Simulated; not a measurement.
# C4H7BF3N at 3 levels of theory: results, times and hardware

C4H7BF3N (SMILES F[BH2-][N+]#CCC(F)CF) has 16 atoms, and is taken here as neutral and with spin multiplicity 1. A run at the CCSD(T)/def2-SVP level (161 basis functions) needed 63 s, on 4 threads of an Arm Neoverse V2. Every run below took under five minutes.

Neighbour distances include: C–F 1.38 to 1.39 Å, B–F 1.41 Å, C–N 1.16 Å, C–C 1.45 to 1.55 Å. Single points, computed with an electronic-structure code. Each run used 4 threads of an Arm Neoverse V2.
- MP2 (def2-TZVPP, 377 functions; 9 frozen orbitals): 9.9 s; energy −534.94351 hartree, correlation energy −1.71321 hartree
- CCSD(T) (def2-SVP, 161 functions; 9 frozen orbitals): 63 s; energy −534.03634 hartree, correlation energy −1.44468 hartree

No cost ratio is given, since the runs differ in settings.

Another geometry was used too. Neighbour distances include: C–F 1.37 Å, B–F 1.40 Å, C–N 1.15 Å, C–C 1.43 to 1.54 Å. Single point, run with an electronic-structure code. Settings: def2-SVP (161 functions); no search from other starts. r²SCAN-D4 took 1.9 s on 4 threads of an Arm Neoverse V2. Result: energy −535.10064 hartree.

The CCSD(T)/def2-SVP run was launched with `dft run input.yaml --threads 4 --pin off --max-ram 7830MiB --events-out events.jsonl --progress --plain --runs-dir runs`.

Each time is the wall time of a single run on a shared host, where other jobs can slow it. The times of the program are those of a development build of December 2026. Unless noted, its times include a search for a lower state from other starts. The results hold for the settings shown, and need not be converged.
